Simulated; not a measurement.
# How long does r²SCAN take for SnSi2HCl?

SnSi2HCl (SMILES [SiH][Sn]#[Si]Cl) has 5 atoms, and is taken here as neutral and with spin multiplicity 1. A run at the r²SCAN-D4/def2-SVP level (85 basis functions) finished in 1.2 s, on 1 thread of an AMD EPYC 9R45 (Zen 5). Every run below took under ten seconds.

Neighbour distances: Sn–Si 2.35 to 2.59 Å, Si–Cl 2.03 Å, Si–H 1.50 Å. Single points, run with an electronic-structure code. Each run used 1 thread of an AMD EPYC 9R45 (Zen 5).

| Method | Basis | Energy (hartree) | HOMO–LUMO gap (eV) | Wall time | Notes |
| --- | --- | --- | --- | --- | --- |
| r²SCAN-D4 | def2-SVP (85 functions) | −1253.71278 | 1.94 | 1.2 s | no search from other starts; core potential |
| HF | STO-3G (55 functions) | −6989.50967 | – | 0.73 s |  |

No cost ratio is given, since the runs differ in settings.

The r²SCAN-D4/def2-SVP run was launched with `dft run input.yaml --threads 1 --pin off --max-ram 2610MiB --events-out events.jsonl --progress --plain --runs-dir runs`.

Each time is the wall time of a single run on a host shared with other jobs, which makes it rough. The times of the program are those of a development build of December 2026. Unless noted, its times include a search for a lower state from other starts. Results belong to these settings; their convergence is not shown here.
